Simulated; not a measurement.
# How long does PBE0 take for CaH12O6?

CaH12O6 has 19 atoms, and is taken here with a charge of +2 and with spin multiplicity 1. A geometry optimisation at the PBE0-D4/def2-TZVP level (294 basis functions) needed 49 s, on 4 threads of an Intel Xeon Platinum 8259CL (Cascade Lake).

Neighbour distances at the start: Ca–O 2.37 Å, O–H 0.98 Å. Geometry optimisations, run with an electronic-structure code. Hardware for each run: 4 threads of an Intel Xeon Platinum 8259CL (Cascade Lake).
- PBE-D4 (def2-SVP, 168 functions): 17 s; energy −1134.71280 hartree
- HF (def2-SVP, 168 functions): 21 s; energy −1132.25906 hartree
- PBE0-D4 (def2-TZVP, 294 functions): 49 s; energy −1135.39862 hartree

No ratio to PBE-D4/def2-SVP is drawn for PBE0-D4/def2-TZVP, since the runs differ in settings.

The PBE0-D4/def2-TZVP run was launched with `dft run input.yaml --threads 4 --pin off --max-ram 10240MiB --backend cpu --events-out ev --progress --plain --runs-dir out`.

Times are wall-clock times, each measured once on a shared host, where other jobs can slow it. The program was a development build of December 2026, and later builds may differ in speed. Unless noted, its times include a search for a lower state from other starts. The results hold for the settings shown, and need not be converged.
